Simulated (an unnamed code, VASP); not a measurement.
# How long does r²SCAN take for RuSeS?

The system is a crystal of composition RuSeS. A relaxation of cell and atoms at the r²SCAN+rVV10 level (6 atoms, 12×12×2 k mesh) took 2.0 h in VASP, with 1 MPI rank on an AMD EPYC (Zen 5).

Starting cell: 6 atoms, space group P6_3mc, edges of 3.479, 3.479 and 10.820 Å, angles of 90°, 90° and 120°, 18.91 Å³ per atom. Relaxation of cell and atoms, run with VASP 6.6.1. Settings: plane waves to 550 eV with PAW (Ru_pv, S, Se); a 12×12×2 k mesh; no spin polarisation. r²SCAN+rVV10 took 2.0 h with 1 MPI rank on an AMD EPYC (Zen 5). Result: relaxed volume 19.43 Å³/atom, no gap.

The time of r²SCAN+rVV10 includes a first relaxation with PBE, which took 33 min.

Starting cell: 6 atoms, space group P1, edges of 3.493, 3.496 and 10.843 Å, angles of 89.3°, 89° and 119.8°, 19.15 Å³ per atom. Relaxation of cell and atoms, computed with the unnamed code. Settings: plane waves to 420 eV with PAW; a 6×6×2 k mesh; no spin polarisation; PBEsol. Result: relaxed volume 18.85 Å³/atom, no gap.

Each step of the r²SCAN+rVV10 run was launched with `mpirun -np 1 vasp_std > vasp.out`.

Each time is the wall time of a single run on a shared host, where other jobs can slow it. The results hold for the settings shown, and need not be converged.
